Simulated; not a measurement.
# Timings for LiHf4Si4O16: PBE, HSE06 and more

The system is a supercell of composition LiHf4Si4O16 with a charge of +1 per cell. A run at the HSE06 level (25 atoms, 1×1×1 shifted k mesh) needed 16 s, on 8 threads of an Arm Neoverse V2. Every run below took under a minute.

Cell: 25 atoms, edges of 6.647, 6.647 and 6.015 Å, angles of 90°, 10.63 Å³ per atom. Single points with forces, computed with an electronic-structure code. Settings: no spin polarisation. Each run used 8 threads of an Arm Neoverse V2.

| Method | Basis | k mesh | Gap (eV) | Largest force (eV/Å) | Wall time |
| --- | --- | --- | --- | --- | --- |
| PBE | PAW (an earlier set), 420 eV | 2×2×2 shifted | 5.69 | 0.089 | 4.2 s |
| r²SCAN | PAW (an earlier set), 500 eV | 1×1×1 shifted | 6.25 | 0.305 | 3.1 s |
| HSE06 | PAW (an earlier set), 420 eV | 1×1×1 shifted | 7.56 | 0.400 | 16 s |

No ratio to PBE is drawn for r²SCAN or HSE06, since the runs differ in settings.

The HSE06 run was launched with `dft run input.yaml --threads 8 --pin off --max-ram 18841MiB --backend cpu --events-out ev --progress --plain --runs-dir out`.

Times are wall-clock times, each measured once on a host shared with other jobs, which makes it rough. The program was a development build of December 2026, and later builds may differ in speed. Gaps lie between the cell's highest filled and lowest empty level on the k mesh. The 1×1×1 mesh is coarse, and a denser one would cost more. The results hold for the settings shown, and need not be converged.
